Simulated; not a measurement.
# C5H5ClO at 3 levels of theory: results, times and hardware

C5H5ClO (SMILES OC1=CC(Cl)=CC1) has 12 atoms, and is taken here as neutral and with spin multiplicity 1. A run at the CCSD(T)/def2-SVP level (127 basis functions) finished in 51 s, on 2 threads of an Intel Xeon at 2.5 GHz (Skylake/Cascade Lake). Every run below took under a minute.

Neighbour distances include: C–Cl 1.73 Å, C–O 1.35 Å, C–C 1.36 to 1.51 Å, O–H 0.97 Å. Single points, run with an electronic-structure code. Hardware for each run: 2 threads of an Intel Xeon at 2.5 GHz (Skylake/Cascade Lake).

| Method | Basis | Energy (hartree) | Correlation energy (hartree) | Wall time | Notes |
| --- | --- | --- | --- | --- | --- |
| MP2 | def2-TZVPP (298 functions) | −727.90371 | −1.22120 | 28 s | 11 frozen orbitals |
| CCSD(T) | def2-SVP (127 functions) | −727.27900 | −1.06050 | 51 s | 11 frozen orbitals |

No ratio is drawn from the two times, since the runs differ in settings.

Another geometry was used too. Neighbour distances include: C–Cl 1.71 Å, C–O 1.35 Å, C–C 1.34 to 1.50 Å, O–H 0.96 Å. Single point, computed with an electronic-structure code. Settings: def2-SVP (127 functions); no search from other starts. r²SCAN-D4 took 4.8 s on 2 threads of an Intel Xeon at 2.5 GHz (Skylake/Cascade Lake). Result: energy −728.40299 hartree, HOMO–LUMO gap 3.82 eV.

The CCSD(T)/def2-SVP run was launched with `dft run input.yaml --threads 2 --pin off --max-ram 5220MiB --events-out events.jsonl --progress --plain --runs-dir runs`.

Times are wall-clock times, each measured once on a host shared with other jobs, which makes it rough. The times of the program are those of a development build of December 2026. Unless noted, its times include a search for a lower state from other starts. Results belong to these settings; their convergence is not shown here.
